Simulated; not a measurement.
# C3H5ClO at 2 levels of theory: results, times and hardware

C3H5ClO (SMILES CCC(=O)Cl) has 10 atoms, and is taken here as neutral and with spin multiplicity 3, which need not be its ground state. A run at the PBE0/def2-TZVPD level (242 basis functions) finished in 14 s, on 2 threads of an Intel Xeon at 2.7 GHz. Every run below took under a minute.

Neighbour distances: C–Cl 1.82 Å, C–O 1.19 Å, C–C 1.50 to 1.52 Å, C–H 1.10 Å. Single point, run with an electronic-structure code. Settings: def2-TZVPD (242 functions); unrestricted. PBE0 took 14 s on 2 threads of an Intel Xeon at 2.7 GHz. Result: energy −652.31112 hartree.

Another geometry was used too. Neighbour distances: C–Cl 1.78 Å, C–O 1.18 Å, C–C 1.49 to 1.52 Å, C–H 1.09 Å. Single point, run with an electronic-structure code. Settings: def2-SVP (99 functions); unrestricted; no search from other starts. r²SCAN-D4 took 3.3 s on 2 threads of an Intel Xeon at 2.7 GHz. Result: energy −652.16821 hartree.

The PBE0/def2-TZVPD run was launched with `dft run input.yaml --threads 2 --pin off --max-ram 4350MiB --events-out events.jsonl --progress --plain --runs-dir runs`.

Times are wall-clock times, each measured once on a shared host, where other jobs can slow it. The times of the program are those of a development build of December 2026. Unless noted, its times include a search for a lower state from other starts. Results belong to these settings; their convergence is not shown here.
